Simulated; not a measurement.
C3H4N4: results and run times by method

C3H4N4 (SMILES C=Nc1nnc[nH]1) has 11 atoms, and is taken here as neutral and with spin multiplicity 1. A run at the CCSD(T)/def2-SVP level (118 basis functions) needed 1.7 min, on 2 threads of an AMD EPYC (Zen 3).

Neighbour distances: N–N 1.36 Å, C–N 1.28 to 1.38 Å, N–H 1.01 Å, C–H 1.09 to 1.10 Å. Single points, computed with an electronic-structure code. Each run used 2 threads of an AMD EPYC (Zen 3).

Method   Basis                       Energy (hartree)  Correlation energy (hartree)  Wall time  Notes
MP2      def2-TZVPP (273 functions)  −335.06547        −1.26419                      54 s       7 frozen orbitals
CCSD(T)  def2-SVP (118 functions)    −334.52331        −1.10573                      1.7 min    7 frozen orbitals

No ratio is drawn from the two times, since the runs differ in settings.

Another geometry was used too. Neighbour distances: N–N 1.33 Å, C–N 1.26 to 1.37 Å, N–H 1.01 Å, C–H 1.07 to 1.09 Å. Single point, computed with an electronic-structure code. Settings: def2-SVP (118 functions); no search from other starts. r²SCAN-D4 took 9.4 s on 2 threads of an AMD EPYC (Zen 3). Result: energy −335.25121 hartree, HOMO–LUMO gap 3.39 eV.

The CCSD(T)/def2-SVP run was launched with:
    dft run input.yaml --threads 2 --pin off --max-ram 5220MiB --events-out events.jsonl --progress --plain --runs-dir runs

Times are wall-clock times, each measured once on a shared host, where other jobs can slow it. The times of the program are those of a development build of December 2026. Unless noted, its times include a search for a lower state from other starts. The results hold for the settings shown, and need not be converged.
